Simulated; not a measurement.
# The cost of calculations on C2CaN

C2CaN (SMILES [C]1=[C]2[Ca][N]12) has 4 atoms, and is taken here as neutral and with spin multiplicity 2. A run at the r²SCAN-D4/def2-SVP level (66 basis functions) needed 2.3 s, on 2 threads of an Arm Neoverse V1. Every run below took under ten seconds.

Neighbour distances: Ca–N 2.25 Å, Ca–C 2.36 Å, C–N 1.34 to 1.35 Å, C–C 1.44 Å. Single points, run with an electronic-structure code. Settings: unrestricted. Each one ran with 2 threads of an Arm Neoverse V1.

| Method | Basis | Energy (hartree) | Wall time | Notes |
| --- | --- | --- | --- | --- |
| r²SCAN-D4 | def2-SVP (66 functions) | −808.09029 | 2.3 s | no search from other starts |
| HF | STO-3G (28 functions) | −798.33658 | 0.26 s |  |

No ratio is drawn from the two times, since the runs differ in settings.

The r²SCAN-D4/def2-SVP run was launched with `dft run input.yaml --threads 2 --pin off --max-ram 4350MiB --events-out events.jsonl --progress --plain --runs-dir runs`.

Times are wall-clock times, each measured once on a host shared with other jobs, which makes it rough. The program was a development build of December 2026, and later builds may differ in speed. Unless noted, its times include a search for a lower state from other starts. The results hold for the settings shown, and need not be converged.
